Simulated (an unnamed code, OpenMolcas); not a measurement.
# The cost of calculations on NiH2S2

NiH2S2 has 5 atoms, and is taken here as neutral and with spin multiplicity 3, which need not be its ground state. A geometry optimisation at the PBE0-D4/def2-TZVP level (131 basis functions) finished in 25 s in the unnamed code, on 4 threads of an Arm Neoverse V2.

Neighbour distances at the start: Ni–S 2.08 Å, Ni–H 1.89 Å, S–H 1.41 Å. Geometry optimisation, run with the unnamed code. Settings: def2-TZVP (131 functions); unrestricted; no search from other starts. PBE0-D4 took 25 s on 4 threads of an Arm Neoverse V2. Result: energy −2305.48081 hartree, dipole 1.42 D.

The geometry is the same as at the start above. Single point, run with OpenMolcas 26.06. Settings: ANO-R0 (35 functions); restricted open-shell; sfX2C; HF. Result: energy −2317.09856 hartree, dipole 2.51 D.

The PBE0-D4/def2-TZVP run was launched with `dft run in.yaml --threads 4 --pin off --events-out ev --progress --plain --max-ram 3916MiB`.

Each time is the wall time of a single run on a shared host, where other jobs can slow it. The unnamed code was a development build of December 2026, and later builds may differ in speed. Results belong to these settings; their convergence is not shown here.
